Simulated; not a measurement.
# BSi2H5F2 at 4 levels of theory: results, times and hardware

BSi2H5F2 (SMILES B[SiH2][SiH](F)F) has 10 atoms, and is taken here as neutral and with spin multiplicity 1. A run at the CCSD(T)/def2-SVP level (103 basis functions) finished in 4.5 s, on 2 threads of an Intel Xeon 6975P-C (Granite Rapids). Every run below took under ten seconds.

Neighbour distances include: Si–Si 2.36 Å, Si–F 1.62 to 1.63 Å, B–Si 1.99 Å, Si–H 1.49 to 1.50 Å. Single points, computed with an electronic-structure code. Each run used 2 threads of an Intel Xeon 6975P-C (Granite Rapids).

| Method | Basis | Energy (hartree) | Correlation energy (hartree) | HOMO–LUMO gap (eV) | Dipole (D) | Wall time | Notes |
| --- | --- | --- | --- | --- | --- | --- | --- |
| PBE0 | def2-TZVPD (248 functions) | −806.25621 | – | 5.54 | 2.01 | 5.1 s | also forces |
| MP2 | def2-TZVPP (247 functions) | −805.39513 | −0.84018 | – | – | 3.9 s | 13 frozen orbitals |
| CCSD(T) | def2-SVP (103 functions) | −804.76505 | −0.71073 | – | – | 4.5 s | 13 frozen orbitals |

No ratio to PBE0/def2-TZVPD is drawn for MP2/def2-TZVPP or CCSD(T)/def2-SVP, since the runs differ in settings.

Another geometry was used too. Neighbour distances include: Si–Si 2.31 Å, Si–F 1.61 Å, B–Si 1.97 Å, Si–H 1.45 to 1.48 Å. Single point, run with an electronic-structure code. Settings: def2-SVP (103 functions); no search from other starts. r²SCAN-D4 took 0.84 s on 2 threads of an Intel Xeon 6975P-C (Granite Rapids). Result: energy −806.07088 hartree, HOMO–LUMO gap 3.88 eV.

The CCSD(T)/def2-SVP run was launched with `dft run input.yaml --threads 2 --pin off --max-ram 4350MiB --events-out events.jsonl --progress --plain --runs-dir runs`.

Times are wall-clock times, each measured once on a host shared with other jobs, which makes it rough. The program was a development build of December 2026, and later builds may differ in speed. Unless noted, its times include a search for a lower state from other starts. Results belong to these settings; their convergence is not shown here.
